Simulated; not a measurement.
# How long does CAM-B3LYP take for SnNH5Cl2?

SnNH5Cl2 has 9 atoms, and is taken here as neutral and with spin multiplicity 1. A geometry optimisation at the CAM-B3LYP-D4/def2-SVP level (101 basis functions) needed 15 s, on 4 threads of an Arm Neoverse V1. Every run below took under a minute.

Neighbour distances at the start: Sn–Cl 2.34 Å, Sn–H 1.70 to 1.73 Å, N–H 1.02 to 1.04 Å. No bond of normal length joins SnH2Cl2 and NH3, which come within 1.87 Å. Geometry optimisation, computed with an electronic-structure code. Settings: def2-SVP (101 functions); core potential. CAM-B3LYP-D4 took 15 s on 4 threads of an Arm Neoverse V1. Result: energy −1192.17232 hartree, dipole 3.87 D.

Neighbour distances at the start: Sn–Cl 2.37 Å, Sn–H 1.72 to 1.73 Å, N–H 1.03 to 1.04 Å. No bond of normal length joins SnH2Cl2 and NH3, which come within 1.87 Å. Geometry optimisation, run with an electronic-structure code. Settings: def2-SVP (101 functions); core potential. PBE took 18 s on 2 threads of an Arm Neoverse V1. Result: energy −1191.72835 hartree, dipole 3.63 D.

The CAM-B3LYP-D4 run was launched with `dft run input.yaml --threads 4 --pin off --max-ram 5120MiB --backend cpu --events-out ev --progress --plain --runs-dir out`.

Times are wall-clock times, each measured once on a shared host, where other jobs can slow it. The times of the program are those of a development build of December 2026. Unless noted, its times include a search for a lower state from other starts. The results hold for the settings shown, and need not be converged.
